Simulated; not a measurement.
# C3H2F2O at 3 levels of theory: results, times and hardware

C3H2F2O (SMILES O=CC=C(F)F) has 8 atoms, and is taken here as neutral and with spin multiplicity 1. A run at the CCSD(T)/def2-SVP level (94 basis functions) finished in 9.0 s, on 2 threads of an Arm Neoverse V1. Every run below took under ten seconds.

Neighbour distances: C–F 1.30 Å, C–O 1.21 Å, C–C 1.34 to 1.46 Å, C–H 1.09 to 1.12 Å. Single points, computed with an electronic-structure code. Each run used 2 threads of an Arm Neoverse V1.
- MP2 (def2-TZVPP, 214 functions; 6 frozen orbitals): 5.1 s; energy −389.81723 hartree, correlation energy −1.18244 hartree
- CCSD(T) (def2-SVP, 94 functions; 6 frozen orbitals): 9.0 s; energy −389.13976 hartree, correlation energy −0.97919 hartree

No ratio is drawn from the two times, since the runs differ in settings.

Another geometry was used too. Neighbour distances: C–F 1.32 Å, C–O 1.20 Å, C–C 1.33 to 1.47 Å, C–H 1.08 to 1.10 Å. Single point, computed with an electronic-structure code. Settings: def2-SVP (94 functions); no search from other starts. r²SCAN-D4 took 1.5 s on 2 threads of an Arm Neoverse V1. Result: energy −389.90766 hartree.

The CCSD(T)/def2-SVP run was launched with `dft run input.yaml --threads 2 --pin off --max-ram 4350MiB --events-out events.jsonl --progress --plain --runs-dir runs`.

Each time is the wall time of a single run on a shared host, where other jobs can slow it. The program was a development build of December 2026, and later builds may differ in speed. Unless noted, its times include a search for a lower state from other starts. Results belong to these settings; their convergence is not shown here.
